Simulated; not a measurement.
# How long does r²SCAN take for CHCuFLiSi?

CHCuFLiSi has 6 atoms, and is taken here as neutral and with spin multiplicity 1. A run at the r²SCAN-D4/def2-SVP level (91 basis functions) needed 3.0 s, on 2 threads of an Intel Xeon at 2.5 GHz (Skylake/Cascade Lake).

Neighbour distances include: Cu–Si 2.24 Å, Si–C 1.76 Å, C–F 1.53 Å, Li–F 1.75 Å. Single points, computed with an electronic-structure code. Each one ran with 2 threads of an Intel Xeon at 2.5 GHz (Skylake/Cascade Lake).
- r²SCAN-D4 (def2-SVP, 91 functions; no search from other starts): 3.0 s; energy −2075.41559 hartree
- HF (STO-3G, 43 functions): 4.8 s; energy −2049.12169 hartree

No cost ratio is given, since the runs differ in settings.

The r²SCAN-D4/def2-SVP run was launched with `dft run input.yaml --threads 2 --pin off --max-ram 4350MiB --events-out events.jsonl --progress --plain --runs-dir runs`.

Times are wall-clock times, each measured once on a shared host, where other jobs can slow it. The times of the program are those of a development build of December 2026. Unless noted, its times include a search for a lower state from other starts. The results hold for the settings shown, and need not be converged.
